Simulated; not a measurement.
# Timings for C4H5I: PBE, CCSD(T) and more

C4H5I (SMILES C=CC(=C)I) has 10 atoms, and is taken here as neutral and with spin multiplicity 1. A run at the CCSD(T)/def2-TZVPP level (244 basis functions) took 66 s, on 4 threads of an AMD EPYC 9R45 (Zen 5). Every run below took under five minutes.

Neighbour distances: C–I 2.10 Å, C–C 1.33 to 1.45 Å, C–H 1.08 to 1.09 Å. Single points, computed with an electronic-structure code. Settings: core potential. Each run used 4 threads of an AMD EPYC 9R45 (Zen 5).

| Method | Basis | Energy (hartree) | Correlation energy (hartree) | HOMO–LUMO gap (eV) | Dipole (D) | Wall time | Notes |
| --- | --- | --- | --- | --- | --- | --- | --- |
| PBE-D4 | def2-TZVPP (244 functions) | −452.94121 | – | 3.70 | 1.34 | 1.1 s | also forces |
| r²SCAN-D4 | def2-TZVPP (244 functions) | −453.17601 | – | 4.04 | 1.45 | 1.7 s | also forces |
| PBE0-D4 | def2-TZVPP (244 functions) | −452.98068 | – | 5.63 | – | 1.2 s |  |
| ωB97M-V | def2-TZVPP (244 functions) | −453.06138 | – | 9.76 | 1.36 | 4.1 s | also forces |
| ωB97X-V | def2-TZVPP (244 functions) | −453.09253 | – | 9.95 | – | 2.8 s |  |
| B2PLYP | def2-TZVPP (244 functions) | −452.84465 | – | – | – | 2.6 s | 8 frozen orbitals |
| MP2 | def2-QZVPP (460 functions) | −452.41722 | −1.35670 | – | – | 9.0 s | 8 frozen orbitals |
| CCSD(T) | def2-TZVPP (244 functions) | −452.23955 | −1.18708 | – | – | 66 s | 8 frozen orbitals |

At the same numerical settings on the same kind of machine, r²SCAN-D4/def2-TZVPP took about 1.5 times as long as PBE-D4/def2-TZVPP, and ωB97M-V/def2-TZVPP about 3.7 times. No ratio to PBE-D4/def2-TZVPP is drawn for the other higher levels, since the runs differ in settings.

The CCSD(T)/def2-TZVPP run was launched with `dft run in.yaml --threads 4 --pin off --events-out ev --progress --plain --max-ram 10444MiB`.

Times are wall-clock times, each measured once on a shared host, where other jobs can slow it. The program was a development build of December 2026, and later builds may differ in speed. Unless noted, its times include a search for a lower state from other starts. The results hold for the settings shown, and need not be converged.
